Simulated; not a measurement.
# The cost of calculations on Si2NHOF

Si2NHOF (SMILES O[Si]1(F)N=[Si]1) has 6 atoms, and is taken here as neutral and with spin multiplicity 2. A run at the CCSD(T)/def2-SVP level (83 basis functions) took 36 s, on 1 thread of an Intel Xeon at 2.5 GHz (Skylake/Cascade Lake).

Neighbour distances include: Si–Si 2.37 Å, Si–F 1.61 Å, Si–O 1.64 Å, Si–N 1.67 to 1.69 Å. Single points, computed with an electronic-structure code. Settings: unrestricted. Hardware for each run: 1 thread of an Intel Xeon at 2.5 GHz (Skylake/Cascade Lake).

| Method | Basis | Energy (hartree) | Correlation energy (hartree) | Wall time | Notes |
| --- | --- | --- | --- | --- | --- |
| MP2 | def2-TZVPP (191 functions) | −808.28195 | −0.88269 | 47 s | 13 frozen orbitals |
| CCSD(T) | def2-SVP (83 functions) | −807.61285 | −0.73512 | 36 s | 13 frozen orbitals |

No ratio is drawn from the two times, since the runs differ in settings.

The CCSD(T)/def2-SVP run was launched with `dft run input.yaml --threads 1 --pin off --max-ram 2610MiB --events-out events.jsonl --progress --plain --runs-dir runs`.

Times are wall-clock times, each measured once on a shared host, where other jobs can slow it. The program was a development build of December 2026, and later builds may differ in speed. Unless noted, its times include a search for a lower state from other starts. Results belong to these settings; their convergence is not shown here.
